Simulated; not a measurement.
# Timings for C4H7BrClF: r²SCAN, CCSD(T) and more

C4H7BrClF (SMILES FCCCC(Cl)Br) has 14 atoms, and is taken here as neutral and with spin multiplicity 1. A run at the CCSD(T)/def2-SVP level (155 basis functions) needed 44 s, on 4 threads of an Arm Neoverse V2. Every run below took under a minute.

Neighbour distances include: C–Br 1.97 Å, C–Cl 1.80 Å, C–F 1.40 Å, C–C 1.52 to 1.54 Å. Single points, computed with an electronic-structure code. Hardware for each run: 4 threads of an Arm Neoverse V2.

| Method | Basis | Energy (hartree) | Correlation energy (hartree) | Wall time | Notes |
| --- | --- | --- | --- | --- | --- |
| MP2 | def2-TZVPP (343 functions) | −3288.41238 | −1.40624 | 9.0 s | 19 frozen orbitals |
| CCSD(T) | def2-SVP (155 functions) | −3287.44392 | −1.20826 | 44 s | 19 frozen orbitals |

No ratio is drawn from the two times, since the runs differ in settings.

Another geometry was used too. Neighbour distances include: C–Br 1.96 Å, C–Cl 1.78 Å, C–F 1.37 Å, C–C 1.51 to 1.53 Å. Single point, run with an electronic-structure code. Settings: def2-SVP (155 functions); no search from other starts. r²SCAN-D4 took 1.6 s on 4 threads of an Arm Neoverse V2. Result: energy −3290.01235 hartree.

The CCSD(T)/def2-SVP run was launched with `dft run input.yaml --threads 4 --pin off --max-ram 7830MiB --events-out events.jsonl --progress --plain --runs-dir runs`.

Each time is the wall time of a single run on a host shared with other jobs, which makes it rough. The program was a development build of December 2026, and later builds may differ in speed. Unless noted, its times include a search for a lower state from other starts. Results belong to these settings; their convergence is not shown here.
